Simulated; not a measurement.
# The cost of calculations on CH4F2OSi

CH4F2OSi has 9 atoms, and is taken here with a charge of −1 and with spin multiplicity 2. A run at the MP2/def2-SVP level (94 basis functions) needed 1.9 s, on 1 thread of an Arm Neoverse V2.

Neighbour distances include: Si–F 1.68 to 1.70 Å, Si–O 1.75 Å, Si–C 1.98 Å, O–H 0.97 Å. Single points, run with an electronic-structure code. Settings: def2-SVP (94 functions); unrestricted. Hardware for each run: 1 thread of an Arm Neoverse V2.

| Method | Energy (hartree) | Correlation energy (hartree) | Wall time | Notes |
| --- | --- | --- | --- | --- |
| PBE | −604.23043 | – | 4.5 s |  |
| r²SCAN | −604.54044 | – | 10 s |  |
| HF | −602.64158 | – | 1.5 s |  |
| B3LYP | −604.72580 | – | 5.4 s |  |
| MP2 | −603.44246 | −0.80087 | 1.9 s | 9 frozen orbitals |

No ratio to PBE is drawn for r²SCAN, B3LYP or MP2, because of searches for a lower state.

The MP2 run was launched with `dft run run.yaml --threads 1 --pin off --max-ram 3480MiB --events-out events.jsonl --progress --plain --runs-dir runs`.

Each time is the wall time of a single run on a shared host, where other jobs can slow it. The program was a development build of December 2026, and later builds may differ in speed. Unless noted, its times include a search for a lower state from other starts. Results belong to these settings; their convergence is not shown here.
